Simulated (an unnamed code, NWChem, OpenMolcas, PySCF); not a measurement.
# Timings for SnNH2F: PBE, CCSD(T) and more

SnNH2F (SMILES [NH2][Sn][F]) has 5 atoms, and is taken here as neutral and with spin multiplicity 1. A run at the CCSD(T)/def2-SVP level (64 basis functions) finished in 10 s in the unnamed code, on 1 thread of an Arm Neoverse V1.

Neighbour distances: Sn–F 1.95 Å, Sn–N 2.00 Å, N–H 1.01 Å. Single points, run with the unnamed code. Settings: def2-SVP (64 functions); core potential. Each run used 1 thread of an Arm Neoverse V1.

| Method | Energy (hartree) | Correlation energy (hartree) | HOMO–LUMO gap (eV) | Wall time | Notes |
| --- | --- | --- | --- | --- | --- |
| PBE | −369.86181 | – | 3.74 | 4.2 s |  |
| revPBE | −370.02031 | – | 3.75 | 4.2 s |  |
| r²SCAN | −370.02944 | – | 4.11 | 8.7 s |  |
| HF | −368.32102 | – | 10.90 | 1.8 s |  |
| BHLYP | −369.87914 | – | 7.55 | 5.7 s |  |
| HSE06 | −369.85938 | – | 4.97 | 5.7 s |  |
| ωB97M-V | −369.92425 | – | 9.78 | 53 s |  |
| PBE-QIDH | −369.53184 | – | – | 6.9 s | 6 frozen orbitals |
| MP2 | −368.77547 | −0.45445 | – | 2.1 s | 6 frozen orbitals |
| RPA@PBE | −368.98716 | −0.70959 | – | 8.4 s | 6 frozen orbitals |
| CCSD(T) | −368.80640 | −0.48538 | – | 10 s | 6 frozen orbitals |

At the same numerical settings on the same kind of machine, ωB97M-V took about 13 times as long as PBE, PBE-QIDH about 1.6 times and MP2 about 0.50 times. A ratio under one can come from fewer iterations or a quieter host. No ratio to PBE is drawn for RPA@PBE or CCSD(T), because of different settings or searches for a lower state. MP2 gives 94 % of the correlation energy of CCSD(T).

The geometry is the same as above. Single points, computed with OpenMolcas 26.06. Settings: def2-SVP (64 functions); core potential. Hardware for each run: 1 thread of an Arm Neoverse V2.

| Method | Energy (hartree) | Correlation energy (hartree) | HOMO–LUMO gap (eV) | Dipole (D) | Notes |
| --- | --- | --- | --- | --- | --- |
| PBE | −369.86181 | – | 3.74 | 2.68 | also forces |
| r²SCAN | −370.02938 | – | 4.11 | 2.80 | also forces |
| HF | −368.32102 | – | 10.90 | 3.12 | also forces |
| B3LYP | −370.09664 | – | 5.26 | 2.83 | also forces |
| B2PLYP | −369.61984 | – | – | – | 6 frozen orbitals |
| MP2 | −368.77547 | −0.45445 | – | – | 6 frozen orbitals |
| CCSD(T) | −368.80640 | −0.48538 | – | – | 6 frozen orbitals |

MP2 gives 94 % of the correlation energy of CCSD(T).

The geometry is the same as above. Single points, computed with NWChem 7.3.0.

| Method | Basis | Energy (hartree) | Correlation energy (hartree) | HOMO–LUMO gap (eV) | Dipole (D) | Hardware | Notes |
| --- | --- | --- | --- | --- | --- | --- | --- |
| SVWN5 | def2-SVP (64 functions) | −368.60562 | – | – | – | 1 thread, Intel Xeon at 2.3 GHz | core potential; also forces |
| TPSS-D3(0) | STO-3G | −6118.69434 | – | – | – | 1 thread, Intel Xeon 6975P-C (Granite Rapids) |  |
| HF | def2-SVP (64 functions) | −368.32102 | – | 10.90 | 3.12 | 1 thread, Intel Xeon at 2.3 GHz | core potential; also forces |
| B3LYP | def2-SVP (64 functions) | −370.09664 | – | – | – | 1 thread, Intel Xeon at 2.3 GHz | core potential; also forces |
| MP2 | def2-SVP (64 functions) | −368.77547 | −0.45445 | – | – | 1 thread, Intel Xeon at 2.3 GHz | 6 frozen orbitals; core potential; also forces |
| CCSD(T) | def2-SVP (64 functions) | −368.80640 | −0.48538 | – | – | 1 thread, Intel Xeon at 2.3 GHz | 6 frozen orbitals; core potential |

MP2/def2-SVP gives 94 % of the correlation energy of CCSD(T)/def2-SVP.

The geometry is the same as above. Single points, run with PySCF 2.14.0. Hardware for each run: 1 thread of an Intel Xeon at 2.7 GHz.

| Method | Basis | Energy (hartree) | Correlation energy (hartree) | HOMO–LUMO gap (eV) | Dipole (D) | Notes |
| --- | --- | --- | --- | --- | --- | --- |
| BLYP | def2-TZVP (124 functions) | −370.16995 | – | 3.66 | 2.86 | core potential; also forces |
| HF | def2-SVP (64 functions) | −368.32102 | – | 10.90 | 3.12 | core potential; also forces |
| PBE0 | def2-SVP (64 functions) | −369.86750 | – | 5.75 | 2.85 | core potential; also forces |
| MP2 | STO-3G (39 functions) | −6116.32812 | −0.09720 | – | – | 20 frozen orbitals; also forces |
| CCSD(T) | STO-3G (39 functions) | −6116.35898 | −0.12806 | – | – | 20 frozen orbitals |

MP2/STO-3G gives 76 % of the correlation energy of CCSD(T)/STO-3G.

The CCSD(T)/def2-SVP (unnamed code) run was launched with `dft run job.yaml --threads 1 --pin off --max-ram 3480MiB --events-out events.jsonl --progress --plain --runs-dir runs`.

Times are wall-clock times, each measured once on a host shared with other jobs, which makes it rough. The times of the unnamed code are those of a development build of December 2026. Unless noted, its times include a search for a lower state from other starts. The results hold for the settings shown, and need not be converged.
